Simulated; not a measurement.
# NiI2: results and run times by method

NiI2 has 3 atoms, and is taken here as neutral and with spin multiplicity 5, which need not be its ground state. A run at the BHLYP-D3(BJ)/def2-SVPD level (104 basis functions) needed 58 s, on 4 threads of an Arm Neoverse V2. Every run below took under a minute.

Neighbour distances at the start: Ni–I 2.33 Å. Geometry optimisation, computed with an electronic-structure code. Settings: def2-TZVP (145 functions); unrestricted; no search from other starts; core potential. r²SCAN-D4 took 55 s on 4 threads of an Arm Neoverse V2. Result: energy −2103.96894 hartree, dipole 0.61 D.

Another geometry was used too. Neighbour distances: Ni–I 2.66 Å. The geometry need not be a minimum. Single point, computed with an electronic-structure code. Settings: def2-SVPD (104 functions); unrestricted; no search from other starts; core potential. BHLYP-D3(BJ) took 58 s on 4 threads of an Arm Neoverse V2. Result: energy −2103.33551 hartree.

The BHLYP-D3(BJ)/def2-SVPD run was launched with `dft run in.yaml --threads 4 --pin off --events-out ev --progress --plain --max-ram 3916MiB`.

Each time is the wall time of a single run on a shared host, where other jobs can slow it. The times of the program are those of a development build of December 2026. Results belong to these settings; their convergence is not shown here.
